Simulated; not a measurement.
# Timings for Si4O6F4: PBE, PBE0 and more

Si4O6F4 has 14 atoms, and is taken here with a charge of −1 and with spin multiplicity 2. A run at the PBE0-D4/def2-SVP level (212 basis functions) needed 14 s, on 4 threads of an Arm Neoverse V2.

Neighbour distances: Si–F 1.60 Å, Si–O 1.67 Å. Single points, run with an electronic-structure code. Settings: def2-SVP (212 functions); unrestricted; no search from other starts. Each run used 4 threads of an Arm Neoverse V2.
- LDA (started from an earlier run): 4.6 s; energy −1998.21272 hartree
- PBE-D4 (started from an earlier run): 10 s; energy −2007.05610 hartree
- PBE0-D4: 14 s; energy −2007.14141 hartree

No ratio to PBE-D4 is drawn for PBE0-D4, since the runs differ in settings. The highest filled level lies above zero in at least one run, where the extra charge is then held only by the finite basis.

The PBE0-D4 run was launched with `dft run in.yaml --threads 4 --pin off --events-out ev --progress --plain --max-ram 6963MiB`.

Times are wall-clock times, each measured once on a shared host, where other jobs can slow it. The times of the program are those of a development build of December 2026. The results hold for the settings shown, and need not be converged.
